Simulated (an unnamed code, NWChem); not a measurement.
# The cost of calculations on C3H8OSi

C3H8OSi (SMILES C=C[SiH](C)O) has 13 atoms, and is taken here as neutral and with spin multiplicity 1. A run at the CCSD(T)/def2-SVP level (114 basis functions) needed 12 s in the unnamed code, on 2 threads of an Arm Neoverse V1.

Neighbour distances include: Si–O 1.68 Å, Si–C 1.87 to 1.88 Å, C–C 1.34 Å, Si–H 1.50 Å. Single points, run with the unnamed code. Each run used 2 threads of an Arm Neoverse V1.
- MP2 (def2-TZVPP, 278 functions; 9 frozen orbitals): 7.2 s; energy −483.05990 hartree, correlation energy −0.86715 hartree
- CCSD(T) (def2-SVP, 114 functions; 9 frozen orbitals): 12 s; energy −482.63280 hartree, correlation energy −0.77539 hartree

No ratio is drawn from the two times, since the runs differ in settings.

Another geometry was used too. Neighbour distances include: Si–O 1.65 Å, Si–C 1.86 to 1.87 Å, C–C 1.33 Å, Si–H 1.49 Å. Single point with forces, computed with NWChem 7.3.0. Settings: 6-31G* (95 functions); Cartesian functions; B3LYP on 1 thread of an AMD EPYC 9R45 (Zen 5). Result: energy −483.87708 hartree, HOMO–LUMO gap 7.24 eV, dipole 2.01 D.

Another geometry was used too. Neighbour distances include: Si–O 1.63 Å, Si–C 1.89 to 1.90 Å, C–C 1.32 Å, Si–H 1.46 Å. Single point, computed with the unnamed code. Settings: def2-SVP (114 functions); no search from other starts. r²SCAN-D4 took 2.2 s on 2 threads of an Arm Neoverse V1. Result: energy −483.49842 hartree.

The CCSD(T)/def2-SVP run was launched with `dft run input.yaml --threads 2 --pin off --max-ram 4350MiB --events-out events.jsonl --progress --plain --runs-dir runs`.

Times are wall-clock times, each measured once on a host shared with other jobs, which makes it rough. The times of the unnamed code are those of a development build of December 2026. Unless noted, its times include a search for a lower state from other starts. Results belong to these settings; their convergence is not shown here.
